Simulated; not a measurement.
# The cost of calculations on Cd3ZnS4

The system is a crystal of composition Cd3ZnS4. A run at the HSE06 level (8 atoms, 4×4×4 k mesh) needed 65 s, on one NVIDIA H100 GPU and 2 threads of an AMD EPYC 7R13 (Zen 3). Every run below took under five minutes.

Cell: 8 atoms, space group I4/mmm, edges of 6.562 Å, angles of 131.5°, 131.5° and 70.9°, 19.37 Å³ per atom. Single points with forces, stress and bands on a path, computed with an electronic-structure code. Settings: no spin polarisation.

| Method | Basis | k mesh | Gap (eV) | Pressure (GPa) | Largest force (eV/Å) | Wall time | Hardware | Notes |
| --- | --- | --- | --- | --- | --- | --- | --- | --- |
| PBE | PAW, 420 eV | 6×6×6 | none | 1.8 | 0.008 | 10 s | 2 threads, AMD EPYC 7R13 (Zen 3) |  |
| r²SCAN | PAW, 500 eV | 6×6×6 | 0.23 | 0.0 | 0.002 | 12 s | 2 threads, AMD EPYC 7R13 (Zen 3) |  |
| HSE06 | PAW, 420 eV | 4×4×4 | 0.74 | 0.1 | 0.017 | 65 s | 1 × NVIDIA H100 + 2 threads, AMD EPYC 7R13 (Zen 3) | also fields on a grid |

No ratio to PBE is drawn for r²SCAN or HSE06, since the runs differ in hardware or settings.

Starting cell: 8 atoms, space group I4/mmm, edges of 6.613 Å, angles of 131.6°, 131.6° and 70.9°, 19.82 Å³ per atom. Relaxation of cell and atoms, computed with an electronic-structure code. Further output: fields on a grid. Settings: plane waves to 500 eV with PAW; a 6×6×6 k mesh; no spin polarisation. r²SCAN took 51 s on 2 threads of an AMD EPYC 7R13 (Zen 3). Result: relaxed volume 19.37 Å³/atom, gap 0.23 eV.

The r²SCAN (relaxation) run was launched with `dft run input.yaml --threads 2 --pin off --max-ram 20275MiB --backend cpu --events-out ev --progress --plain --runs-dir out`.

Each time is the wall time of a single run on a host shared with other jobs, which makes it rough. Other jobs may have used the GPU too. The times of the program are those of a development build of December 2026. Gaps are read on the k mesh, which can miss the band edges. Results belong to these settings; their convergence is not shown here.
